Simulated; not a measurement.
# How long does r²SCAN take for Pb3SnS4?

The system is a crystal of composition Pb3SnS4. A run at the r²SCAN level (8 atoms, 6×6×6 k mesh) took 1.9 min, on 4 threads of an Arm Neoverse V1. Every run below took under five minutes.

Cell: 8 atoms, space group R3m, edges of 6.000 Å, angles of 90.3°, 27.00 Å³ per atom. Single points with forces, stress, bands on a path, DOS, Bader charges and populations, run with an electronic-structure code. Settings: a 6×6×6 k mesh; no spin polarisation. Each one ran with 4 threads of an Arm Neoverse V1.

| Method | Basis | Gap (eV) | Pressure (GPa) | Largest force (eV/Å) | Wall time | Notes |
| --- | --- | --- | --- | --- | --- | --- |
| PBE | PAW, 420 eV | 0.17 | 0.0 | 0.004 | 70 s |  |
| r²SCAN | PAW, 500 eV | 0.03 | −1.0 | 0.188 | 1.9 min | also fields on a grid |

No ratio is drawn from the two times, since the runs differ in settings.

The r²SCAN run was launched with `dft run input.yaml --threads 4 --pin off --max-ram 8192MiB --backend cpu --events-out ev --progress --plain --runs-dir out`.

Each time is the wall time of a single run on a host shared with other jobs, which makes it rough. The times of the program are those of a development build of December 2026. Gaps are read on the k mesh, which can miss the band edges. Results belong to these settings; their convergence is not shown here.
